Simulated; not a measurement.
# What HF and r²SCAN cost for C2H2SiSn

C2H2SiSn (SMILES C=[C]1[Si]#[Sn]1) has 6 atoms, and is taken here as neutral and with spin multiplicity 1. A run at the r²SCAN-D4/def2-SVP level (82 basis functions) needed 1.9 s, on 2 threads of an Arm Neoverse V1. Every run below took under ten seconds.

Neighbour distances include: Sn–Si 2.65 Å, Sn–C 2.22 Å, Si–C 1.91 Å, C–C 1.32 Å. Single points, run with an electronic-structure code. Each one ran with 2 threads of an Arm Neoverse V1.
- r²SCAN-D4 (def2-SVP, 82 functions; no search from other starts; core potential): 1.9 s; energy −580.93894 hartree
- HF (STO-3G, 48 functions): 1.1 s; energy −6324.68588 hartree

No ratio is drawn from the two times, since the runs differ in settings.

The r²SCAN-D4/def2-SVP run was launched with `dft run input.yaml --threads 2 --pin off --max-ram 4350MiB --events-out events.jsonl --progress --plain --runs-dir runs`.

Each time is the wall time of a single run on a host shared with other jobs, which makes it rough. The program was a development build of December 2026, and later builds may differ in speed. Unless noted, its times include a search for a lower state from other starts. Results belong to these settings; their convergence is not shown here.
